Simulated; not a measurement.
# C5H7FGeO at 3 levels of theory: results, times and hardware

C5H7FGeO (SMILES [CH3][GeH2][c]1ccc(F)o1) has 15 atoms, and is taken here as neutral and with spin multiplicity 1. A run at the CCSD(T)/def2-SVP level (165 basis functions) finished in 29 s, on 4 threads of an AMD EPYC 9R45 (Zen 5). Every run below took under a minute.

Neighbour distances include: Ge–C 1.95 to 1.97 Å, C–F 1.31 Å, C–O 1.33 to 1.39 Å, C–C 1.36 to 1.44 Å. Single points, computed with an electronic-structure code. Each run used 4 threads of an AMD EPYC 9R45 (Zen 5).
- MP2 (def2-TZVPP, 363 functions; 16 frozen orbitals): 6.3 s; energy −2444.73381 hartree, correlation energy −1.54087 hartree
- CCSD(T) (def2-SVP, 165 functions; 16 frozen orbitals): 29 s; energy −2443.84305 hartree, correlation energy −1.34359 hartree

No cost ratio is given, since the runs differ in settings.

Another geometry was used too. Neighbour distances include: Ge–C 1.94 to 1.97 Å, C–F 1.33 Å, C–O 1.33 to 1.36 Å, C–C 1.36 to 1.42 Å. Single point, computed with an electronic-structure code. Settings: def2-SVP (165 functions); no search from other starts. r²SCAN-D4 took 0.95 s on 4 threads of an AMD EPYC 9R45 (Zen 5). Result: energy −2446.04578 hartree.

The CCSD(T)/def2-SVP run was launched with `dft run input.yaml --threads 4 --pin off --max-ram 7830MiB --events-out events.jsonl --progress --plain --runs-dir runs`.

Times are wall-clock times, each measured once on a host shared with other jobs, which makes it rough. The program was a development build of December 2026, and later builds may differ in speed. Unless noted, its times include a search for a lower state from other starts. The results hold for the settings shown, and need not be converged.
